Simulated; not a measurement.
# B2H2O2Cl2F2: results and run times by method

B2H2O2Cl2F2 has 10 atoms, and is taken here as neutral and with spin multiplicity 1. A run at the r²SCAN-D4/def2-SVP level (130 basis functions) finished in 4.8 s, on 2 threads of an Intel Xeon at 2.5 GHz (Skylake/Cascade Lake).

Neighbour distances: B–Cl 1.75 to 1.79 Å, B–F 1.31 to 1.34 Å, B–O 1.30 to 1.37 Å, O–H 0.97 Å. No bond of normal length joins B2OCl2F2 and H2O, which come within 1.90 Å. Single points, computed with an electronic-structure code. Hardware for each run: 2 threads of an Intel Xeon at 2.5 GHz (Skylake/Cascade Lake).
- r²SCAN-D4 (def2-SVP, 130 functions; no search from other starts): 4.8 s; energy −1320.92353 hartree, HOMO–LUMO gap 7.55 eV
- HF (STO-3G, 50 functions): 1.0 s; energy −1303.15851 hartree

No ratio is drawn from the two times, since the runs differ in settings.

The r²SCAN-D4/def2-SVP run was launched with `dft run input.yaml --threads 2 --pin off --max-ram 6090MiB --events-out events.jsonl --progress --plain --runs-dir runs`.

Times are wall-clock times, each measured once on a shared host, where other jobs can slow it. The program was a development build of December 2026, and later builds may differ in speed. Unless noted, its times include a search for a lower state from other starts. The results hold for the settings shown, and need not be converged.
